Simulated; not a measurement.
# What r²SCAN and PBE0 cost for TiBr3F

TiBr3F (SMILES [F][Ti]([Br])([Br])[Br]) has 5 atoms, and is taken here as neutral and with spin multiplicity 3, which need not be its ground state. A run at the PBE0/def2-TZVPD level (259 basis functions) needed 5.5 min, on 2 threads of an Arm Neoverse V2. Every run below took under ten minutes.

Neighbour distances: Ti–Br 2.43 to 2.45 Å, Ti–F 1.71 Å. Single points, computed with an electronic-structure code. Settings: unrestricted. Each run used 2 threads of an Arm Neoverse V2.

| Method | Basis | Energy (hartree) | Wall time | Notes |
| --- | --- | --- | --- | --- |
| r²SCAN-D4 | def2-SVP (141 functions) | −8670.75682 | 19 s | no search from other starts |
| HF | STO-3G (77 functions) | −8572.06520 | 25 s |  |

No ratio is drawn from the two times, since the runs differ in settings.

Another geometry was used too. Neighbour distances: Ti–Br 2.31 Å, Ti–F 1.71 Å. Single point, run with an electronic-structure code. Settings: def2-TZVPD (259 functions); unrestricted. PBE0 took 5.5 min on 2 threads of an Arm Neoverse V2. Result: energy −8670.79370 hartree.

The PBE0/def2-TZVPD run was launched with `dft run input.yaml --threads 2 --pin off --max-ram 6090MiB --events-out events.jsonl --progress --plain --runs-dir runs`.

Times are wall-clock times, each measured once on a host shared with other jobs, which makes it rough. The program was a development build of December 2026, and later builds may differ in speed. Unless noted, its times include a search for a lower state from other starts. Results belong to these settings; their convergence is not shown here.
